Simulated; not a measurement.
Timings for LiGa32O48: PBE, HSE06 and more

The system is a supercell of composition LiGa32O48 with a charge of +1 per cell. A run at the HSE06 level (81 atoms, 1×1×1 k mesh) took 1.9 min, on 8 threads of an Intel Xeon Platinum 8259CL (Cascade Lake).

Cell: 81 atoms, edges of 10.798 Å, angles of 55.9°, 9.94 Å³ per atom. Single points with forces, run with an electronic-structure code. Settings: no spin polarisation. Each one ran with 8 threads of an Intel Xeon Platinum 8259CL (Cascade Lake).

Method  Basis                         k mesh         Gap (eV)  Largest force (eV/Å)  Wall time
PBE     PAW (an earlier set), 420 eV  1×1×1 shifted  3.03      0.026                 13 s
r²SCAN  PAW (an earlier set), 500 eV  1×1×1          3.22      0.094                 12 s
HSE06   PAW (an earlier set), 420 eV  1×1×1          4.30      0.112                 1.9 min

No ratio to PBE is drawn for r²SCAN or HSE06, since the runs differ in settings.

The HSE06 run was launched with:
    dft run input.yaml --threads 8 --pin off --max-ram 19783MiB --backend cpu --events-out ev --progress --plain --runs-dir out

Each time is the wall time of a single run on a host shared with other jobs, which makes it rough. The program was a development build of December 2026, and later builds may differ in speed. Gaps lie between the cell's highest filled and lowest empty level on the k mesh. The 1×1×1 mesh is coarse, and a denser one would cost more. The results hold for the settings shown, and need not be converged.
